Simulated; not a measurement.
# What HF and PBE0 cost for SiH4OCl

SiH4OCl has 7 atoms, and is taken here with a charge of −1 and with spin multiplicity 1. A geometry optimisation at the PBE0/def2-SVP level (70 basis functions) finished in 27 s, on 1 thread of an Arm Neoverse V1. Every run below took under a minute.

Neighbour distances at the start: Si–O 1.58 Å, Si–H 1.47 to 1.48 Å, O–H 1.02 Å. No bond of normal length joins Cl and SiH4O, which come within 1.82 Å. Geometry optimisation, run with an electronic-structure code. Settings: def2-SVP (70 functions). PBE0 took 27 s on 1 thread of an Arm Neoverse V1. Result: energy −826.77067 hartree.

Neighbour distances at the start: Si–O 1.66 Å, Si–H 1.51 Å, O–H 1.03 Å. No bond of normal length joins Cl and SiH4O, which come within 1.93 Å. Geometry optimisation, computed with an electronic-structure code. Settings: def2-TZVPD (165 functions). HF took 46 s on 1 thread of an AMD EPYC 7R43 (Zen 3). Result: energy −825.80094 hartree.

The PBE0/def2-SVP run was launched with `dft run input.yaml --threads 1 --pin off --max-ram 2048MiB --backend cpu --events-out ev --progress --plain --runs-dir out`.

Each time is the wall time of a single run on a host shared with other jobs, which makes it rough. The times of the program are those of a development build of December 2026. Unless noted, its times include a search for a lower state from other starts. Results belong to these settings; their convergence is not shown here.
